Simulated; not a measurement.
# How long does r²SCAN take for CH3ClSi3?

CH3ClSi3 has 8 atoms, and is taken here as neutral and with spin multiplicity 1. A run at the r²SCAN-D4/def2-SVP level (101 basis functions) needed 2.7 s, on 2 threads of an Arm Neoverse V1. Every run below took under ten seconds.

Neighbour distances: Si–Cl 2.24 Å, Si–Si 2.22 to 2.24 Å, Si–C 1.94 Å, C–H 1.09 Å. Single points, run with an electronic-structure code. Each run used 2 threads of an Arm Neoverse V1.
- r²SCAN-D4 (def2-SVP, 101 functions; no search from other starts): 2.7 s; energy −1367.92558 hartree
- HF (STO-3G, 44 functions): 0.28 s; energy −1350.42760 hartree

No ratio is drawn from the two times, since the runs differ in settings.

The r²SCAN-D4/def2-SVP run was launched with `dft run input.yaml --threads 2 --pin off --max-ram 4350MiB --events-out events.jsonl --progress --plain --runs-dir runs`.

Each time is the wall time of a single run on a host shared with other jobs, which makes it rough. The program was a development build of December 2026, and later builds may differ in speed. Unless noted, its times include a search for a lower state from other starts. Results belong to these settings; their convergence is not shown here.
